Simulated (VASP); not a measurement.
# How long does r²SCAN take for PbO2?

The system is a periodic cell of composition PbO2. A run at the r²SCAN level (36 atoms, 3×3×3 k mesh) needed 22 min in VASP, with 4 MPI ranks on an Intel Xeon Platinum 8259CL (Cascade Lake).

Cell: 36 atoms, space group P4_2/mnm, edges of 7.011, 7.011 and 10.164 Å, angles of 90°, 13.88 Å³ per atom. Single points with forces, stress and field gradients, run with VASP 6.6.1. Settings: a 3×3×3 k mesh; no spin polarisation.
- PBEsol (plane waves to 520 eV with PAW (O, Pb_d)): 3.3 min on one NVIDIA H100 GPU and 4 MPI ranks on an AMD EPYC 7R13 (Zen 3); gap 0.08 eV, pressure 3.5 GPa, largest force 0.014 eV/Å
- r²SCAN (plane waves to 580 eV with PAW (O, Pb_d)): 22 min with 4 MPI ranks on an Intel Xeon Platinum 8259CL (Cascade Lake); gap 0.08 eV, pressure 3.3 GPa, largest force 0.051 eV/Å

No ratio is drawn from the two times, since the runs differ in hardware and settings. The time of r²SCAN includes a first step with PBE, which took 6.7 min.

Each step of the r²SCAN run was launched with `mpirun -np 4 vasp_std > vasp.out`.

Each time is the wall time of a single run on a shared host, where other jobs can slow it. Other jobs may have used the GPU too. Gaps are read on the k mesh, which can miss the band edges. The results hold for the settings shown, and need not be converged.
